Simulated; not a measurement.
# How long does r²SCAN take for CdAl2S4?

The system is a crystal of composition CdAl2S4. A relaxation of cell and atoms at the r²SCAN+rVV10 level (7 atoms, 6×6×6 k mesh) needed 78 s, on 2 threads of an AMD EPYC 7R13 (Zen 3). Every run below took under five minutes.

Starting cell: 7 atoms, space group I4/mmm, edges of 7.093 Å, angles of 139.3°, 139.3° and 58.9°, 21.46 Å³ per atom. Relaxation of cell and atoms, run with an electronic-structure code. Further output: fields on a grid. Settings: plane waves to 500 eV with PAW; a 6×6×6 k mesh; no spin polarisation. r²SCAN+rVV10 took 78 s on 2 threads of an AMD EPYC 7R13 (Zen 3). Result: relaxed volume 21.83 Å³/atom, no gap.

Starting cell: 7 atoms, space group I4/mmm, edges of 7.700 Å, angles of 147.3°, 147.3° and 46.9°, 18.94 Å³ per atom. Relaxation of cell and atoms, run with an electronic-structure code. Settings: plane waves to 420 eV with PAW; a 6×6×6 k mesh; no spin polarisation. PBEsol took 67 s on 1 thread of an Intel Xeon Platinum 8375C (Ice Lake). Result: relaxed volume 21.40 Å³/atom, no gap.

The r²SCAN+rVV10 run was launched with `dft run input.yaml --threads 2 --pin off --max-ram 29491MiB --backend cpu --events-out ev --progress --plain --runs-dir out`.

Each time is the wall time of a single run on a host shared with other jobs, which makes it rough. The program was a development build of December 2026, and later builds may differ in speed. Results belong to these settings; their convergence is not shown here.
